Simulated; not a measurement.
# What LDA and CCSD(T) cost for CH6INSi

CH6INSi (SMILES C[SiH](N)I) has 10 atoms, and is taken here as neutral and with spin multiplicity 1. A run at the CCSD(T)/def2-TZVPP level (238 basis functions) took 59 s, on 4 threads of an Intel Xeon 6975P-C (Granite Rapids).

Neighbour distances include: Si–I 2.48 Å, Si–N 1.71 Å, Si–C 1.86 Å, Si–H 1.48 Å. Single points, run with an electronic-structure code. Settings: core potential. Each run used 4 threads of an Intel Xeon 6975P-C (Granite Rapids).

| Method | Basis | Energy (hartree) | Correlation energy (hartree) | HOMO–LUMO gap (eV) | Dipole (D) | Wall time | Notes |
| --- | --- | --- | --- | --- | --- | --- | --- |
| LDA | def2-TZVPP (238 functions) | −681.38343 | – | 5.35 | – | 0.90 s |  |
| revPBE-D4 | def2-TZVPP (238 functions) | −683.77998 | – | 5.45 | – | 1.4 s |  |
| B97M-V | def2-TZVPP (238 functions) | −683.71248 | – | 6.04 | – | 4.6 s |  |
| r²SCAN-D4 | def2-TZVPP (238 functions) | −683.84701 | – | 6.05 | 2.35 | 2.7 s | also forces |
| HSE06-D4 | def2-TZVPP (238 functions) | −683.58057 | – | 6.69 | – | 2.2 s |  |
| PBE0-D4 | def2-TZVPP (238 functions) | −683.59474 | – | 7.46 | – | 2.4 s |  |
| r²SCAN0-D4 | def2-TZVPP (238 functions) | −683.81001 | – | 7.86 | – | 3.0 s |  |
| PBE-QIDH | def2-TZVPP (238 functions) | −683.34040 | – | – | – | 4.2 s | 11 frozen orbitals |
| MP2 | def2-QZVPP (446 functions) | −682.78726 | −1.22257 | – | – | 16 s | 11 frozen orbitals |
| RPA@PBE | def2-TZVPP (238 functions) | −682.99367 | −1.48942 | – | – | 4.3 s | 11 frozen orbitals |
| CCSD(T) | def2-TZVPP (238 functions) | −682.59819 | −1.04868 | – | – | 59 s | 11 frozen orbitals |

At the same numerical settings on the same kind of machine, PBE-QIDH/def2-TZVPP took about 2.9 times as long as revPBE-D4/def2-TZVPP, RPA@PBE/def2-TZVPP about 2.9 times and CCSD(T)/def2-TZVPP about 40 times. No ratio to revPBE-D4/def2-TZVPP is drawn for r²SCAN-D4/def2-TZVPP or MP2/def2-QZVPP, since the runs differ in settings.

The CCSD(T)/def2-TZVPP run was launched with `dft run in.yaml --threads 4 --pin off --events-out ev --progress --plain --max-ram 10444MiB`.

Times are wall-clock times, each measured once on a shared host, where other jobs can slow it. The times of the program are those of a development build of December 2026. Unless noted, its times include a search for a lower state from other starts. Results belong to these settings; their convergence is not shown here.
